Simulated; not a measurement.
The cost of calculations on C2H4NSi

C2H4NSi has 8 atoms, and is taken here with a charge of +1 and with spin multiplicity 1. A run at the CCSD(T)/def2-TZVPP level (191 basis functions) took 48 s, on 2 threads of an Arm Neoverse V1. Every run below took under a minute.

Neighbour distances include: Si–N 1.80 Å, Si–C 1.69 Å, C–N 1.14 Å, Si–H 1.46 Å. Single points, run with an electronic-structure code. Settings: def2-TZVPP (191 functions). Each one ran with 2 threads of an Arm Neoverse V1.

Method     Energy (hartree)  Correlation energy (hartree)  HOMO–LUMO gap (eV)  Wall time  Notes
PBE-D4     −422.25999        –                             –                   2.1 s
r²SCAN-D4  −422.46614        –                             –                   4.4 s
B3LYP-D4   −422.60511        –                             –                   3.0 s
PBE0-D4    −422.28684        –                             4.24                3.0 s
ωB97M-V    −422.49633        –                             –                   8.5 s
CCSD(T)    −421.84949        −0.66719                      –                   48 s       8 frozen orbitals

At the same numerical settings on the same kind of machine, r²SCAN-D4 took about 2.1 times as long as PBE-D4, ωB97M-V about 4.0 times and CCSD(T) about 23 times.

The CCSD(T) run was launched with:
    dft run in.yaml --threads 2 --pin off --events-out ev --progress --plain --max-ram 4352MiB

Times are wall-clock times, each measured once on a shared host, where other jobs can slow it. The program was a development build of December 2026, and later builds may differ in speed. Unless noted, its times include a search for a lower state from other starts. The results hold for the settings shown, and need not be converged.
